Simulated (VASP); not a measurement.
# Timings for AgF: PBE and r²SCAN

The system is a crystal of composition AgF. A relaxation of cell and atoms at the r²SCAN level (2 atoms, 6×6×5 k mesh) finished in 9.9 min in VASP, with 1 MPI rank on an AMD EPYC (Zen 4).

Starting cell: 2 atoms, space group P4/mmm, edges of 2.800, 2.800 and 3.780 Å, angles of 90°, 14.82 Å³ per atom. Relaxations of cell and atoms, computed with VASP 6.6.1. Settings: a 6×6×5 k mesh; no spin polarisation.
- PBE (plane waves to 600 eV with PAW (Ag, F)): 37 s with 1 MPI rank on an Intel Xeon (Emerald Rapids); relaxed volume 13.96 Å³/atom, no gap
- r²SCAN (plane waves to 660 eV with PAW (Ag, F)): 9.9 min with 1 MPI rank on an AMD EPYC (Zen 4); relaxed volume 13.18 Å³/atom, gap 0.05 eV

No ratio is drawn from the two times, since the runs differ in hardware and settings. The time of r²SCAN includes a first relaxation with PBE, which took 2.0 min.

Each step of the r²SCAN run was launched with `mpirun -np 1 vasp_std > vasp.out`.

Each time is the wall time of a single run on a shared host, where other jobs can slow it. Gaps are read on the k mesh, which can miss the band edges. The results hold for the settings shown, and need not be converged.
